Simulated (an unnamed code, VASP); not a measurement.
# Ba2BiSb2: results and run times by method

The system is a crystal of composition Ba2BiSb2.

Starting cell: 5 atoms, space group Immm, edges of 6.712 Å, angles of 138.1°, 110.1° and 85°, 36.55 Å³ per atom. Relaxations of cell and atoms, run with the unnamed code. Settings: no spin polarisation.

| Method | Basis | k mesh | Relaxed volume (Å³/atom) | Gap (eV) | Wall time | Hardware | Notes |
| --- | --- | --- | --- | --- | --- | --- | --- |
| LDA | PAW (an earlier set), 420 eV | 6×6×6 | 34.42 | none | 36 s | 2 threads, AMD EPYC 9R14 (Zen 4) |  |
| PBE | PAW (an earlier set), 420 eV | 6×6×6 | 37.51 | none | 29 s | 2 threads, AMD EPYC 9R14 (Zen 4) |  |
| r²SCAN | PAW (an earlier set), 500 eV | 6×6×6 | 37.34 | none | 53 s | 2 threads, AMD EPYC 9R14 (Zen 4) |  |
| r²SCAN | PAW, 500 eV | 10×10×10 | 37.32 | none | 13 min | 1 thread, Arm Neoverse V1 | also fields on a grid |

No ratio to PBE is drawn for r²SCAN (6×6×6 mesh) or r²SCAN (10×10×10 mesh), since the runs differ in hardware or settings.

Another cell: 5 atoms, space group Immm, edges of 6.755, 4.833 and 6.755 Å, angles of 69°, 110.1° and 111°, 37.26 Å³ per atom. Single points with forces and stress, run with VASP 6.6.1. Settings: no spin polarisation. Each run used 1 MPI rank on an Intel Xeon.

| Method | Basis | k mesh | Gap (eV) | Pressure (GPa) | Largest force (eV/Å) | Notes |
| --- | --- | --- | --- | --- | --- | --- |
| PBE | PAW (Ba_sv, Bi_d, Sb), 500 eV | 8×8×8 | none | 0.5 | 0.063 | also fields on a grid |
| HSE06 | PAW (Ba_sv, Bi_d, Sb), 400 eV | 3×3×3 | none | −0.5 | 0.102 |  |

Each step of the HSE06 run was launched with `mpirun -np 1 vasp_std > vasp.out`.

Times are wall-clock times, each measured once on a shared host, where other jobs can slow it. The unnamed code was a development build of December 2026, and later builds may differ in speed. The 3×3×3 mesh is coarse, and a denser one would cost more. The results hold for the settings shown, and need not be converged.
